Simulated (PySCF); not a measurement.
# C6H8N2 at 2 levels of theory: results, times and hardware

C6H8N2 (SMILES CC=Cc1c[nH]cn1) has 16 atoms, and is taken here as neutral and with spin multiplicity 1. A TDDFT calculation at the PBE0/def2-SVPD level (224 basis functions) needed 59 s in PySCF, on 1 thread of an Arm Neoverse N1.

Neighbour distances: C–N 1.30 to 1.37 Å, C–C 1.33 to 1.49 Å, N–H 1.01 Å, C–H 1.07 to 1.09 Å. TDDFT calculations with polarisability, run with PySCF 2.14.0 (with in-house routines). Settings: def2-SVPD (224 functions); density fitting. Hardware for each run: 1 thread of an Arm Neoverse N1.
- LDA (3 singlets and 5 triplets): 43 s; lowest singlet excitation 4.92 eV, HOMO–LUMO gap 4.00 eV
- PBE0 (6 singlets and 2 triplets): 59 s; lowest singlet excitation 5.44 eV, HOMO–LUMO gap 5.91 eV

No cost ratio is given, since the runs differ in settings.

Each time is the wall time of a single run on a shared host, where other jobs can slow it. Results belong to these settings; their convergence is not shown here.
